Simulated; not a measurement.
# The cost of calculations on C3H5B

C3H5B has 9 atoms, and is taken here as neutral and with spin multiplicity 1. A run at the CCSD(T)/def2-TZVPP level (194 basis functions) took 44 s, on 2 threads of an Arm Neoverse V1. Every run below took under a minute.

Neighbour distances: C–C 1.49 to 1.62 Å, B–C 1.49 Å, C–H 1.08 to 1.09 Å, B–H 1.18 Å. Single points, computed with an electronic-structure code. Settings: def2-TZVPP (194 functions). Each run used 2 threads of an Arm Neoverse V1.

| Method | Energy (hartree) | Correlation energy (hartree) | HOMO–LUMO gap (eV) | Wall time | Notes |
| --- | --- | --- | --- | --- | --- |
| PBE-D4 | −141.94756 | – | – | 2.1 s |  |
| r²SCAN-D4 | −142.05566 | – | – | 4.0 s |  |
| B3LYP-D4 | −142.16124 | – | – | 2.8 s |  |
| PBE0-D4 | −141.97027 | – | 7.12 | 2.7 s |  |
| ωB97M-V | −142.07484 | – | – | 8.0 s |  |
| CCSD(T) | −141.81019 | −0.64615 | – | 44 s | 4 frozen orbitals |

With matching settings and hardware, r²SCAN-D4 took about 1.9 times as long as PBE-D4, ωB97M-V about 3.8 times and CCSD(T) about 21 times.

The CCSD(T) run was launched with `dft run in.yaml --threads 2 --pin off --events-out ev --progress --plain --max-ram 4352MiB`.

Times are wall-clock times, each measured once on a shared host, where other jobs can slow it. The times of the program are those of a development build of December 2026. Unless noted, its times include a search for a lower state from other starts. The results hold for the settings shown, and need not be converged.
